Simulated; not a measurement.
# How long does CCSD(T) take for C5H6BNS?

C5H6BNS (SMILES Bc1scnc1C=C) has 14 atoms, and is taken here as neutral and with spin multiplicity 1. A run at the CCSD(T)/def2-SVP level (146 basis functions) took 2.6 min, on 2 threads of an AMD EPYC (Zen 3).

Neighbour distances include: C–S 1.73 to 1.75 Å, C–N 1.31 to 1.37 Å, C–C 1.35 to 1.46 Å, B–C 1.52 Å. Single points, computed with an electronic-structure code. Hardware for each run: 2 threads of an AMD EPYC (Zen 3).
- MP2 (def2-TZVPP, 343 functions; 12 frozen orbitals): 70 s; energy −670.82622 hartree, correlation energy −1.26159 hartree
- CCSD(T) (def2-SVP, 146 functions; 12 frozen orbitals): 2.6 min; energy −670.25281 hartree, correlation energy −1.13018 hartree

No cost ratio is given, since the runs differ in settings.

Another geometry was used too. Neighbour distances include: C–S 1.73 to 1.75 Å, C–N 1.28 to 1.36 Å, C–C 1.33 to 1.45 Å, B–C 1.52 Å. Single point, run with an electronic-structure code. Settings: def2-SVP (146 functions); no search from other starts. r²SCAN-D4 took 11 s on 2 threads of an AMD EPYC (Zen 3). Result: energy −671.38601 hartree, HOMO–LUMO gap 3.15 eV.

The CCSD(T)/def2-SVP run was launched with `dft run input.yaml --threads 2 --pin off --max-ram 5220MiB --events-out events.jsonl --progress --plain --runs-dir runs`.

Each time is the wall time of a single run on a shared host, where other jobs can slow it. The times of the program are those of a development build of December 2026. Unless noted, its times include a search for a lower state from other starts. The results hold for the settings shown, and need not be converged.
